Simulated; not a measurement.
# Timings for Si3NH7Br: HF and r²SCAN

Si3NH7Br (SMILES [SiH3]N[SiH2][SiH-]Br) has 12 atoms, and is taken here with a charge of −1 and with spin multiplicity 1. A run at the r²SCAN-D4/def2-SVPD level (189 basis functions) needed 6.0 s, on 4 threads of an AMD EPYC (Zen 3). Every run below took under ten seconds.

Neighbour distances include: Si–Br 2.43 Å, Si–Si 2.24 Å, Si–N 1.69 to 1.79 Å, Si–H 1.46 to 1.51 Å. Single points, computed with an electronic-structure code. Each one ran with 4 threads of an AMD EPYC (Zen 3).
- r²SCAN-D4 (def2-SVPD, 189 functions; no search from other starts): 6.0 s; energy −3500.96956 hartree
- HF (STO-3G, 57 functions): 0.91 s; energy −3459.22412 hartree

No ratio is drawn from the two times, since the runs differ in settings.

The r²SCAN-D4/def2-SVPD run was launched with `dft run input.yaml --threads 4 --pin off --max-ram 7830MiB --events-out events.jsonl --progress --plain --runs-dir runs`.

Each time is the wall time of a single run on a shared host, where other jobs can slow it. The program was a development build of December 2026, and later builds may differ in speed. Unless noted, its times include a search for a lower state from other starts. Results belong to these settings; their convergence is not shown here.
